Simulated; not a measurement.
# CH3Al2F at 2 levels of theory: results, times and hardware

CH3Al2F (SMILES [CH2-][Al+][AlH][F]) has 7 atoms, and is taken here as neutral and with spin multiplicity 1. A run at the r²SCAN-D4/def2-SVP level (79 basis functions) finished in 2.5 s, on 1 thread of an Arm Neoverse V1. Every run below took under ten seconds.

Neighbour distances include: Al–Al 2.58 Å, Al–F 1.67 Å, Al–C 1.89 Å, Al–H 1.62 Å. Single points, computed with an electronic-structure code. Each one ran with 1 thread of an Arm Neoverse V1.

| Method | Basis | Energy (hartree) | Wall time | Notes |
| --- | --- | --- | --- | --- |
| r²SCAN-D4 | def2-SVP (79 functions) | −624.16806 | 2.5 s | no search from other starts |
| HF | STO-3G (31 functions) | −615.04116 | 0.19 s |  |

No ratio is drawn from the two times, since the runs differ in settings.

The r²SCAN-D4/def2-SVP run was launched with `dft run input.yaml --threads 1 --pin off --max-ram 2610MiB --events-out events.jsonl --progress --plain --runs-dir runs`.

Each time is the wall time of a single run on a shared host, where other jobs can slow it. The program was a development build of December 2026, and later builds may differ in speed. Unless noted, its times include a search for a lower state from other starts. Results belong to these settings; their convergence is not shown here.
